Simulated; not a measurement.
# The cost of calculations on C5H5FO

C5H5FO (SMILES FC1=CCC=CO1) has 12 atoms, and is taken here as neutral and with spin multiplicity 1. A run at the r²SCAN-D4/def2-SVP level (123 basis functions) took 1.9 s, on 2 threads of an Intel Xeon at 2.7 GHz. Every run below took under ten seconds.

Neighbour distances: C–F 1.34 Å, C–O 1.35 to 1.37 Å, C–C 1.32 to 1.50 Å, C–H 1.08 to 1.10 Å. Single points, computed with an electronic-structure code. Each one ran with 2 threads of an Intel Xeon at 2.7 GHz.
- r²SCAN-D4 (def2-SVP, 123 functions; no search from other starts): 1.9 s; energy −368.08954 hartree
- HF (STO-3G, 40 functions): 0.31 s; energy −361.76990 hartree

No cost ratio is given, since the runs differ in settings.

The r²SCAN-D4/def2-SVP run was launched with `dft run input.yaml --threads 2 --pin off --max-ram 4350MiB --events-out events.jsonl --progress --plain --runs-dir runs`.

Times are wall-clock times, each measured once on a host shared with other jobs, which makes it rough. The times of the program are those of a development build of December 2026. Unless noted, its times include a search for a lower state from other starts. Results belong to these settings; their convergence is not shown here.
